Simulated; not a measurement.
# Timings for Cr3SbO3: PBE and r²SCAN

The system is a crystal of composition Cr3SbO3. A run at the r²SCAN level (7 atoms, 10×10×4 k mesh) took 3.1 min, on 1 thread of an Intel Xeon Platinum 8259CL (Cascade Lake). Every run below took under five minutes.

Cell: 7 atoms, space group P4/mmm, edges of 2.942, 2.942 and 10.433 Å, angles of 90°, 12.90 Å³ per atom. Single points with forces, stress and populations, computed with an electronic-structure code. Settings: a 10×10×4 k mesh; spin-polarised. Hardware for each run: 1 thread of an Intel Xeon Platinum 8259CL (Cascade Lake).

| Method | Basis | Gap (eV) | Pressure (GPa) | Largest force (eV/Å) | Net moment (μB) | Wall time | Notes |
| --- | --- | --- | --- | --- | --- | --- | --- |
| PBE | PAW, 420 eV | none | 0.0 | 0.000 | 10.59 | 3.9 min | also bands on a path, DOS, Bader charges and fields on a grid |
| r²SCAN | PAW, 500 eV | none | −2.0 | 0.279 | 10.75 | 3.1 min |  |

No ratio is drawn from the two times, since the runs differ in settings.

The r²SCAN run was launched with `dft run input.yaml --threads 1 --pin off --max-ram 2560MiB --backend cpu --events-out ev --progress --plain --runs-dir out`.

Times are wall-clock times, each measured once on a host shared with other jobs, which makes it rough. The times of the program are those of a development build of December 2026. With spin, its times can include a search for a lower state. Some runs may not have reached the lowest state. Results belong to these settings; their convergence is not shown here.
